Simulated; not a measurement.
How long does PBE0 take for In2Ga2P4?

In2Ga2P4 has 8 atoms, and is taken here as neutral and with spin multiplicity 3, which need not be its ground state. A run at the PBE0-D4/def2-SVP level (188 basis functions) finished in 26 s, on 4 threads of an Arm Neoverse V1. Every run below took under a minute.

Neighbour distances: In–P 2.73 to 3.10 Å, Ga–P 2.59 to 2.72 Å, P–P 2.22 to 2.29 Å. Single points, computed with an electronic-structure code. Settings: def2-SVP (188 functions); unrestricted; no search from other starts; core potential. Each one ran with 4 threads of an Arm Neoverse V1.

Method     Energy (hartree)  Wall time  Notes
PBE-D4     −5593.45366       12 s       started from an earlier run
r²SCAN-D4  −5594.63508       37 s       started from an earlier run
PBE0-D4    −5593.60907       26 s

No ratio to PBE-D4 is drawn for r²SCAN-D4 or PBE0-D4, because of different settings or a start from an earlier run.

The PBE0-D4 run was launched with:
    dft run in.yaml --threads 4 --pin off --events-out ev --progress --plain --max-ram 4787MiB

Times are wall-clock times, each measured once on a host shared with other jobs, which makes it rough. The times of the program are those of a development build of December 2026. Results belong to these settings; their convergence is not shown here.
